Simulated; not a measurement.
# CH4ClO: results and run times by method

CH4ClO has 7 atoms, and is taken here with a charge of −1 and with spin multiplicity 1. A run at the CCSD(T)/def2-TZVPPD level (196 basis functions) took 62 s, on 2 threads of an Arm Neoverse V2. Every run below took under five minutes.

Neighbour distances: C–Cl 1.86 Å, O–H 0.96 Å, C–H 1.08 Å. No bond of normal length joins CH3Cl and HO, which come within 2.39 Å. Single points, run with an electronic-structure code. Each run used 2 threads of an Arm Neoverse V2.

| Method | Basis | Energy (hartree) | Correlation energy (hartree) | HOMO–LUMO gap (eV) | Wall time | Notes |
| --- | --- | --- | --- | --- | --- | --- |
| BLYP-D4 | def2-TZVPPD (196 functions) | −575.97458 | – | – | 2.3 s |  |
| PBE-D4 | def2-TZVPPD (196 functions) | −575.67937 | – | – | 1.9 s |  |
| B97M-V | def2-TZVPPD (196 functions) | −575.85048 | – | – | 8.0 s |  |
| r²SCAN-D4 | def2-TZVPPD (196 functions) | −575.90136 | – | – | 4.0 s |  |
| HF | STO-3G (23 functions) | −567.80881 | – | – | 0.10 s |  |
| B3LYP-D4 | def2-TZVPPD (196 functions) | −576.02821 | – | – | 3.1 s |  |
| PBE0-D4 | def2-TZVPPD (196 functions) | −575.71176 | – | 3.67 | 2.6 s |  |
| ωB97M-V | def2-TZVPPD (196 functions) | −575.91884 | – | – | 8.0 s |  |
| B2PLYP | def2-TZVPPD (196 functions) | −575.78099 | – | – | 5.5 s | 7 frozen orbitals |
| MP2 | def2-QZVPPD (340 functions) | −575.30522 | −0.71070 | – | 14 s | 7 frozen orbitals |
| RPA@PBE | def2-TZVPPD (196 functions) | −575.60278 | −1.07108 | – | 6.0 s | 7 frozen orbitals |
| CCSD(T) | def2-TZVPPD (196 functions) | −575.29407 | −0.71650 | – | 62 s | 7 frozen orbitals |

On like hardware and at like settings, B2PLYP/def2-TZVPPD took about 3.0 times as long as PBE-D4/def2-TZVPPD, RPA@PBE/def2-TZVPPD about 3.2 times and CCSD(T)/def2-TZVPPD about 34 times. No ratio to PBE-D4/def2-TZVPPD is drawn for MP2/def2-QZVPPD, since the runs differ in settings.

The CCSD(T)/def2-TZVPPD run was launched with `dft run in.yaml --threads 2 --pin off --events-out ev --progress --plain --max-ram 4352MiB`.

Times are wall-clock times, each measured once on a host shared with other jobs, which makes it rough. The times of the program are those of a development build of December 2026. Unless noted, its times include a search for a lower state from other starts. The results hold for the settings shown, and need not be converged.
